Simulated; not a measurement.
How long does r²SCAN take for Ga2TeS4?

The system is a periodic cell of composition Ga2TeS4. A run at the r²SCAN level (14 atoms, 6×4×4 k mesh) took 7.5 min, on 1 thread of an AMD EPYC 9R45 (Zen 5).

Cell: 14 atoms, space group P1, edges of 6.303, 7.292 and 8.099 Å, angles of 94.2°, 92.9° and 90.3°, 26.49 Å³ per atom. Single points with forces and stress, run with an electronic-structure code. Settings: no spin polarisation. Hardware for each run: 1 thread of an AMD EPYC 9R45 (Zen 5).

Method  Basis        k mesh  Gap (eV)  Pressure (GPa)  Largest force (eV/Å)  Wall time  Notes
PBE     PAW, 420 eV  4×4×4   none      0.0             0.096                 30 s
r²SCAN  PAW, 500 eV  6×4×4   none      −1.7            0.331                 7.5 min    also bands on a path, DOS, populations and fields on a grid

No ratio is drawn from the two times, since the runs differ in settings.

The r²SCAN run was launched with:
    dft run input.yaml --threads 1 --pin off --max-ram 2560MiB --backend cpu --events-out ev --progress --plain --runs-dir out

Each time is the wall time of a single run on a host shared with other jobs, which makes it rough. The times of the program are those of a development build of December 2026. The results hold for the settings shown, and need not be converged.
